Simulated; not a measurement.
The cost of calculations on C5H4N2S

C5H4N2S (SMILES CC#Cc1csnn1) has 12 atoms, and is taken here as neutral and with spin multiplicity 1. A run at the r²SCAN-D4/def2-SVP level (136 basis functions) needed 2.0 s, on 4 threads of an Arm Neoverse V1. Every run below took under ten seconds.

Neighbour distances include: N–S 1.67 Å, C–S 1.70 Å, N–N 1.25 Å, C–N 1.35 Å. Single points, run with an electronic-structure code. Each one ran with 4 threads of an Arm Neoverse V1.

Method     Basis                     Energy (hartree)  Wall time  Notes
r²SCAN-D4  def2-SVP (136 functions)  −699.98155        2.0 s      no search from other starts
HF         STO-3G (48 functions)     −689.88592        0.22 s

No cost ratio is given, since the runs differ in settings.

The r²SCAN-D4/def2-SVP run was launched with:
    dft run input.yaml --threads 4 --pin off --max-ram 7830MiB --events-out events.jsonl --progress --plain --runs-dir runs

Times are wall-clock times, each measured once on a shared host, where other jobs can slow it. The program was a development build of December 2026, and later builds may differ in speed. Unless noted, its times include a search for a lower state from other starts. The results hold for the settings shown, and need not be converged.
